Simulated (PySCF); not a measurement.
# Timings for C3HO3: PBE, B3LYP and more

C3HO3 (SMILES O=c1o[c]co1) has 7 atoms, and is taken here as neutral and with spin multiplicity 2. A run at the B3LYP-D3(BJ)/def2-TZVP level (192 basis functions) needed 9.2 s in PySCF, on 1 thread of an Intel Xeon 6985P-C. Every run below took under a minute.

Neighbour distances: C–O 1.18 to 1.39 Å, C–C 1.33 Å, C–H 1.08 Å. Single points, computed with PySCF 2.14.0 (with in-house routines). Settings: def2-TZVP (192 functions); unrestricted; density fitting. Each one ran with 1 thread of an Intel Xeon 6985P-C.

| Method | Energy (hartree) | Dipole (D) | Wall time |
| --- | --- | --- | --- |
| BP86-D3(BJ) | −340.62983 | 3.11 | 12 s |
| PBE-D3(BJ) | −340.26042 | 3.10 | 12 s |
| r²SCAN-D3(BJ) | −340.45187 | 3.42 | 25 s |
| HF | −338.81699 | 4.26 | 3.8 s |
| B3LYP-D3(BJ) | −340.61811 | 3.49 | 9.2 s |
| HSE06 | −340.27528 | 3.52 | 17 s |
| PBE0-D3(BJ) | −340.24899 | 3.52 | 10 s |

On like hardware and at like settings, PBE0-D3(BJ) took about 0.84 times as long as PBE-D3(BJ). A ratio under one can come from fewer iterations or a quieter host. No ratio to PBE-D3(BJ) is drawn for r²SCAN-D3(BJ), since the runs differ in settings. ⟨S²⟩ of the unrestricted determinant reaches 1.00, against 0.75 for a pure spin state.

Times are wall-clock times, each measured once on a host shared with other jobs, which makes it rough. Results belong to these settings; their convergence is not shown here.
